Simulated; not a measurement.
# Timings for C5H5OP: r²SCAN, CCSD(T) and more

C5H5OP (SMILES Oc1cccpc1) has 12 atoms, and is taken here as neutral and with spin multiplicity 1. A run at the CCSD(T)/def2-SVP level (127 basis functions) took 45 s, on 2 threads of an Intel Xeon at 2.5 GHz (Skylake/Cascade Lake). Every run below took under a minute.

Neighbour distances include: C–P 1.75 Å, C–O 1.36 Å, C–C 1.40 to 1.41 Å, O–H 0.98 Å. Single points, run with an electronic-structure code. Each run used 2 threads of an Intel Xeon at 2.5 GHz (Skylake/Cascade Lake).
- MP2 (def2-TZVPP, 298 functions; 11 frozen orbitals): 38 s; energy −609.11532 hartree, correlation energy −1.17338 hartree
- CCSD(T) (def2-SVP, 127 functions; 11 frozen orbitals): 45 s; energy −608.55513 hartree, correlation energy −1.03399 hartree

No ratio is drawn from the two times, since the runs differ in settings.

Another geometry was used too. Neighbour distances include: C–P 1.73 Å, C–O 1.36 Å, C–C 1.38 to 1.39 Å, O–H 0.97 Å. Single point, computed with an electronic-structure code. Settings: def2-SVP (127 functions); no search from other starts. r²SCAN-D4 took 4.8 s on 2 threads of an Intel Xeon at 2.5 GHz (Skylake/Cascade Lake). Result: energy −609.62756 hartree, HOMO–LUMO gap 3.89 eV.

The CCSD(T)/def2-SVP run was launched with `dft run input.yaml --threads 2 --pin off --max-ram 5220MiB --events-out events.jsonl --progress --plain --runs-dir runs`.

Each time is the wall time of a single run on a shared host, where other jobs can slow it. The times of the program are those of a development build of December 2026. Unless noted, its times include a search for a lower state from other starts. Results belong to these settings; their convergence is not shown here.
